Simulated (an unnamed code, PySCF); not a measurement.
# SnPN2H7 at 8 levels of theory: results, times and hardware

SnPN2H7 (SMILES N[P](N)[SnH3]) has 11 atoms, and is taken here as neutral and with spin multiplicity 1. A run at the MP2/def2-TZVP level (191 basis functions) needed 6.5 min in PySCF, on 1 thread of an Intel Xeon at 2.7 GHz.

Neighbour distances: Sn–P 2.50 Å, P–N 1.70 Å, Sn–H 1.71 to 1.72 Å, N–H 1.01 Å. Single points, computed with PySCF 2.14.0. Hardware for each run: 1 thread of an Intel Xeon at 2.7 GHz.

| Method | Basis | Energy (hartree) | Correlation energy (hartree) | HOMO–LUMO gap (eV) | Dipole (D) | Wall time | Notes |
| --- | --- | --- | --- | --- | --- | --- | --- |
| HF | def2-SVP (107 functions) | −666.85112 | – | 12.16 | 2.75 | 28 s | core potential; also forces |
| B3LYP | def2-SVP (107 functions) | −669.24996 | – | 6.22 | 2.85 | 79 s | core potential; also forces |
| CAM-B3LYP | def2-TZVP (191 functions) | −669.36987 | – | 8.49 | 2.77 | 8.7 min | core potential; also forces |
| PBE0 | def2-SVP (107 functions) | −668.90722 | – | 6.65 | 2.88 | 82 s | core potential; also forces |
| MP2 | def2-TZVP (191 functions) | −668.01595 | −0.89582 | – | – | 6.5 min | 11 frozen orbitals; core potential; also forces |
| CCSD | STO-3G (53 functions) | −6411.97478 | −0.20558 | – | – | 2.8 s | 25 frozen orbitals |

At the same numerical settings on the same kind of machine, MP2/def2-TZVP took about 0.75 times as long as CAM-B3LYP/def2-TZVP. A ratio under one can come from fewer iterations or a quieter host. No ratio to CAM-B3LYP/def2-TZVP is drawn for CCSD/STO-3G, since the runs differ in settings.

Neighbour distances at the start: Sn–P 2.52 Å, P–N 1.76 Å, Sn–H 1.68 to 1.77 Å, N–H 1.04 to 1.11 Å. Geometry optimisations, computed with the unnamed code. Settings: def2-SVP (107 functions); core potential.

| Method | Energy (hartree) | Dipole (D) | Hardware |
| --- | --- | --- | --- |
| r²SCAN | −669.14801 | 2.20 | 2 threads, Arm Neoverse V1 |
| BHLYP | −669.01293 | 2.75 | 2 threads, Intel Xeon Platinum 8488C (Sapphire Rapids) |

The MP2/def2-TZVP run was launched with `OMP_NUM_THREADS=1 python run.py`.

Times are wall-clock times, each measured once on a shared host, where other jobs can slow it. The results hold for the settings shown, and need not be converged.
